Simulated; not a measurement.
# C5H5BrN2: results and run times by method

C5H5BrN2 (SMILES C=Cc1n[nH]cc1Br) has 13 atoms, and is taken here as neutral and with spin multiplicity 1. A run at the CCSD(T)/def2-SVP level (155 basis functions) took 4.8 min, on 2 threads of an AMD EPYC (Zen 3). Every run below took under five minutes.

Neighbour distances include: C–Br 1.88 Å, N–N 1.34 Å, C–N 1.34 to 1.36 Å, C–C 1.34 to 1.46 Å. Single points, computed with an electronic-structure code. Hardware for each run: 2 threads of an AMD EPYC (Zen 3).

| Method | Basis | Energy (hartree) | Correlation energy (hartree) | Wall time | Notes |
| --- | --- | --- | --- | --- | --- |
| MP2 | def2-TZVPP (335 functions) | −2875.09205 | −1.47368 | 69 s | 16 frozen orbitals |
| CCSD(T) | def2-SVP (155 functions) | −2874.26295 | −1.29720 | 4.8 min | 16 frozen orbitals |

No ratio is drawn from the two times, since the runs differ in settings.

Another geometry was used too. Neighbour distances include: C–Br 1.88 Å, N–N 1.33 Å, C–N 1.33 to 1.35 Å, C–C 1.33 to 1.45 Å. Single point, computed with an electronic-structure code. Settings: def2-SVP (155 functions); no search from other starts. r²SCAN-D4 took 8.4 s on 2 threads of an AMD EPYC (Zen 3). Result: energy −2876.44519 hartree, HOMO–LUMO gap 4.35 eV.

The CCSD(T)/def2-SVP run was launched with `dft run input.yaml --threads 2 --pin off --max-ram 5220MiB --events-out events.jsonl --progress --plain --runs-dir runs`.

Times are wall-clock times, each measured once on a host shared with other jobs, which makes it rough. The program was a development build of December 2026, and later builds may differ in speed. Unless noted, its times include a search for a lower state from other starts. The results hold for the settings shown, and need not be converged.
